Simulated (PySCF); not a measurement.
# How long does B3LYP take for C8H11F?

C8H11F (SMILES FC1=CCCC12CCC2) has 20 atoms, and is taken here as neutral and with spin multiplicity 1. A run at the B3LYP/def2-SVP level (181 basis functions) finished in 13 s in PySCF, on 1 thread of an Intel Xeon 6975P-C (Granite Rapids). Every run below took under a minute.

Neighbour distances: C–F 1.34 Å, C–C 1.32 to 1.55 Å, C–H 1.07 to 1.09 Å. NMR calculation with field gradients, computed with PySCF 2.14.0 (with in-house routines). Settings: pcSseg-1 (208 functions); density fitting; continuum solvent, acetone. ωB97X-D took 43 s on 1 thread of an Intel Xeon 6975P-C (Granite Rapids). Result: mean C shielding 126.8 ppm, mean H shielding 29.40 ppm, HOMO–LUMO gap 11.22 eV.

The geometry is the same as above. Single point, computed with PySCF 2.14.0 (with in-house routines). Settings: def2-SVP (181 functions); density fitting; continuum solvent, acetone. B3LYP took 13 s on 1 thread of an Intel Xeon 6975P-C (Granite Rapids). Result: energy −410.96687 hartree, HOMO–LUMO gap 7.18 eV, dipole 1.88 D.

Times are wall-clock times, each measured once on a host shared with other jobs, which makes it rough. Results belong to these settings; their convergence is not shown here.
